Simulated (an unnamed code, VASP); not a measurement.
# Timings for Ga4As3N: PBEsol and HSE06

The system is a periodic cell of composition Ga4As3N. A run at the HSE06+SOC level (64 atoms, 1×1×1 k mesh) took 9.2 min in the unnamed code, on one NVIDIA GB300 GPU and 8 threads of an Arm Neoverse V2.

Cell: 64 atoms, space group P1, edges of 10.737 Å, angles of 90°, 19.34 Å³ per atom. Single point with forces, populations and analysis of states, run with the unnamed code. Settings: plane waves to 420 eV with PAW; a 1×1×1 k mesh; noncollinear spin. HSE06+SOC took 9.2 min on one NVIDIA GB300 GPU and 8 threads of an Arm Neoverse V2. Result: gap 0.28 eV, largest force 0.602 eV/Å.

At one k point in this cell, the results of HSE06+SOC may be off. The forces show that the atoms are well away from equilibrium.

The cell is the same as above. Single point with forces, stress and fields on a grid, run with VASP 6.6.1. Settings: plane waves to 700 eV with PAW (As, Ga_d, N); a 1×1×1 shifted k mesh; no spin polarisation; symmetry off. Result: pressure 0.1 GPa, largest force 0.029 eV/Å.

A busy host probably lengthened the run of PBEsol.

The HSE06+SOC run was launched with `dft run in.yaml --threads 8 --pin off --max-ram 118750MiB --runs-dir r --events-out ev --progress --plain --backend cuda --devices 0,`.

Times are wall-clock times, each measured once on a host shared with other jobs, which makes it rough. Other jobs may have used the GPU too. The times of the unnamed code are those of a development build of December 2026. With spin, its times can include a search for a lower state. Gaps are read on the k mesh, which can miss the band edges. The results hold for the settings shown, and need not be converged.
